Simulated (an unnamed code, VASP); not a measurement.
# BaSn3S4 at 2 levels of theory: results, times and hardware

The system is a crystal of composition BaSn3S4. A relaxation of cell and atoms at the r²SCAN+rVV10 level (8 atoms, 4×4×6 k mesh) finished in 56 s in the unnamed code, on 4 threads of an Arm Neoverse V1.

Starting cell: 8 atoms, space group Cmmm, edges of 7.236, 7.236 and 4.179 Å, angles of 90°, 90° and 109.2°, 25.83 Å³ per atom. Relaxation of cell and atoms, run with the unnamed code. Settings: plane waves to 500 eV with PAW; a 4×4×6 k mesh; no spin polarisation. r²SCAN+rVV10 took 56 s on 4 threads of an Arm Neoverse V1. Result: relaxed volume 26.46 Å³/atom, gap 0.07 eV.

The cell is the same as at the start above. Single point with forces, stress and fields on a grid, run with VASP 6.6.1. Settings: plane waves to 500 eV with PAW (Ba_sv, S, Sn_d); a 4×4×6 k mesh; no spin polarisation; PBEsol with 1 MPI rank on an Intel Xeon. Result: gap 0.12 eV, pressure 0.3 GPa, largest force 0.090 eV/Å.

The r²SCAN+rVV10 run was launched with `dft run input.yaml --threads 4 --pin off --max-ram 4608MiB --backend cpu --events-out ev --progress --plain --runs-dir out`.

Times are wall-clock times, each measured once on a shared host, where other jobs can slow it. The times of the unnamed code are those of a development build of December 2026. Gaps are read on the k mesh, which can miss the band edges. Results belong to these settings; their convergence is not shown here.
